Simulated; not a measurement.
# AlNH4: results and run times by method

AlNH4 has 6 atoms, and is taken here with a charge of +1 and with spin multiplicity 4, which need not be its ground state. A run at the RPA@PBE/cc-pVDZ level (52 basis functions) finished in 7.0 s, on 1 thread of an Arm Neoverse V1.

Neighbour distances: Al–N 1.90 Å, Al–H 1.76 Å, N–H 1.02 Å. Single points, run with an electronic-structure code. Each run used 1 thread of an Arm Neoverse V1.

| Method | Basis | Energy (hartree) | Correlation energy (hartree) | Wall time | Notes |
| --- | --- | --- | --- | --- | --- |
| PBE | cc-pVDZ (52 functions) | −298.87242 | – | 5.5 s | unrestricted |
| B97M-V | cc-pVDZ (52 functions) | −299.00636 | – | 23 s | unrestricted |
| r²SCAN | cc-pVDZ (52 functions) | −299.02880 | – | 13 s | unrestricted |
| HF | cc-pVDZ (52 functions) | −298.24027 | – | 1.6 s | unrestricted |
| B3LYP | cc-pVDZ (52 functions) | −299.10150 | – | 2.0 s | unrestricted |
| PBE0 | cc-pVDZ (52 functions) | −298.89675 | – | 2.4 s | unrestricted |
| ωB97M-V | cc-pVDZ (52 functions) | −299.01079 | – | 9.5 s | unrestricted |
| B2PLYP | cc-pVDZ (52 functions) | −298.89314 | – | 7.5 s | 6 frozen orbitals; unrestricted |
| MP2 | 6-31G (30 functions) | −298.30342 | −0.15089 | 0.21 s | 6 frozen orbitals; restricted open-shell; no search from other starts |
| RPA@PBE | cc-pVDZ (52 functions) | −298.61342 | −0.40609 | 7.0 s | 6 frozen orbitals; unrestricted |

No ratio to PBE/cc-pVDZ is drawn for the higher levels, because of different settings or searches for a lower state.

The RPA@PBE/cc-pVDZ run was launched with `dft run in.yaml --threads 1 --pin off --events-out ev --progress --plain --max-ram 2393MiB`.

Each time is the wall time of a single run on a shared host, where other jobs can slow it. The times of the program are those of a development build of December 2026. Unless noted, its times include a search for a lower state from other starts. Results belong to these settings; their convergence is not shown here.
